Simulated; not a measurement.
# The cost of calculations on IrN3H9F3

IrN3H9F3 has 16 atoms, and is taken here as neutral and with spin multiplicity 1. A run at the RPA@PBE/def2-TZVP level (280 basis functions) took 13 s, on 4 threads of an Arm Neoverse V2, building on an earlier run. Every run below took under a minute.

Neighbour distances: Ir–F 2.01 Å, Ir–N 2.07 Å, N–H 1.03 to 1.04 Å. Single points, run with an electronic-structure code. Settings: def2-TZVP (280 functions); no search from other starts; core potential; started from an earlier run. Each one ran with 4 threads of an Arm Neoverse V2.

| Method | Energy (hartree) | Correlation energy (hartree) | HOMO–LUMO gap (eV) | Dipole (D) | Wall time | Notes |
| --- | --- | --- | --- | --- | --- | --- |
| PBE-D4 | −573.48972 | – | 3.54 | 8.75 | 4.0 s | also forces |
| B97M-V | −573.75927 | – | 4.09 | – | 15 s |  |
| r²SCAN-D4 | −573.75440 | – | 4.19 | – | 7.0 s |  |
| PBE0-D4 | −573.42855 | – | 5.92 | – | 6.0 s |  |
| B2PLYP | −573.42635 | – | – | – | 11 s | 6 frozen orbitals |
| MP2 | −572.58775 | −1.90036 | – | – | 6.5 s | 6 frozen orbitals |
| RPA@PBE | −573.40762 | −2.86150 | – | – | 13 s | 6 frozen orbitals |

No ratio to PBE-D4 is drawn for the higher levels, since the runs differ in settings.

The RPA@PBE run was launched with `dft run in.yaml --threads 4 --pin off --events-out ev --progress --plain --max-ram 4787MiB`.

Each time is the wall time of a single run on a shared host, where other jobs can slow it. The program was a development build of December 2026, and later builds may differ in speed. The results hold for the settings shown, and need not be converged.
